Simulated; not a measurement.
# The cost of calculations on InHSBr

InHSBr has 4 atoms, and is taken here with a charge of −1 and with spin multiplicity 1. A run at the CCSD(T)/def2-SVPD level (108 basis functions) finished in 68 s, on 1 thread of an Arm Neoverse V1. Every run below took under five minutes.

Neighbour distances: In–Br 2.51 Å, In–S 2.43 Å, S–H 1.34 Å. Single points, run with an electronic-structure code. Settings: def2-SVPD (108 functions); core potential. Each one ran with 1 thread of an Arm Neoverse V1.

| Method | Energy (hartree) | Correlation energy (hartree) | HOMO–LUMO gap (eV) | Wall time | Notes |
| --- | --- | --- | --- | --- | --- |
| BLYP | −3162.79118 | – | 2.46 | 11 s |  |
| PBE | −3162.25798 | – | 2.47 | 11 s |  |
| r²SCAN | −3162.85217 | – | 2.72 | 24 s |  |
| HF | −3159.45001 | – | 6.73 | 6.0 s |  |
| PBE0 | −3162.37855 | – | 3.83 | 14 s |  |
| MP2 | −3159.92130 | −0.47129 | – | 8.7 s | 18 frozen orbitals |
| CCSD(T) | −3159.96199 | −0.51198 | – | 68 s | 18 frozen orbitals |

On like hardware and at like settings, r²SCAN took about 2.2 times as long as PBE, and PBE0 about 1.3 times. No ratio to PBE is drawn for MP2 or CCSD(T), because of different settings or searches for a lower state. The highest filled level lies above zero in at least one run, where the extra charge is then held only by the finite basis. MP2 gives 92 % of the correlation energy of CCSD(T).

The CCSD(T) run was launched with `dft run run.yaml --threads 1 --pin off --max-ram 2610MiB --events-out events.jsonl --progress --plain --runs-dir runs`.

Times are wall-clock times, each measured once on a host shared with other jobs, which makes it rough. The program was a development build of December 2026, and later builds may differ in speed. Unless noted, its times include a search for a lower state from other starts. The results hold for the settings shown, and need not be converged.
